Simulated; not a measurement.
# The cost of calculations on Si4H10Br

Si4H10Br has 15 atoms, and is taken here as neutral and with spin multiplicity 2. A run at the CCSD(T)/def2-SVP level (120 basis functions) took 16 s, on 8 threads of an Intel Xeon Platinum 8488C (Sapphire Rapids).

Neighbour distances: Si–Br 2.29 Å, Si–Si 2.35 Å, Si–H 1.49 to 1.50 Å. No bond of normal length joins Si3H7Br and SiH3, which come within 2.90 Å. The geometry comes from a search for a transition state. Single points, computed with an electronic-structure code. Settings: unrestricted. Each one ran with 8 threads of an Intel Xeon Platinum 8488C (Sapphire Rapids).

| Method | Basis | Energy (hartree) | Dipole (D) | Wall time | Notes |
| --- | --- | --- | --- | --- | --- |
| LDA | def2-TZVPP | −3729.84951 | 2.36 | 3.0 s | also forces |
| PBE-D4 | def2-TZVPP | −3737.15533 | 2.34 | 3.7 s | also forces |
| B97M-V | def2-TZVPP | −3737.38633 | 2.19 | 13 s | also forces |
| r²SCAN-D4 | def2-TZVPP | −3738.02630 | 2.49 | 6.8 s | also forces |
| B3LYP-D4 | def2-TZVPP | −3738.29337 | 2.50 | 10 s | also forces |
| PBE0-D4 | def2-TZVPP | −3737.36707 | 2.56 | 9.7 s | also forces |
| ωB97M-V | def2-TZVPP | −3737.87643 | 2.46 | 19 s | also forces |
| B2PLYP | def2-TZVPP | −3737.22246 | – | 12 s |  |
| MP2 | def2-TZVPP | −3734.65753 | – | 6.8 s |  |
| CCSD(T) | def2-SVP (120 functions) | −3733.89740 | – | 16 s |  |

No ratio to PBE-D4/def2-TZVPP is drawn for the higher levels, because of different settings or searches for a lower state.

The CCSD(T)/def2-SVP run was launched with `dft run input.yaml --threads 8 --pin off --max-ram 18432MiB --backend cpu --events-out ev --progress --plain --runs-dir out`.

Each time is the wall time of a single run on a host shared with other jobs, which makes it rough. The times of the program are those of a development build of December 2026. Unless noted, its times include a search for a lower state from other starts. Results belong to these settings; their convergence is not shown here.
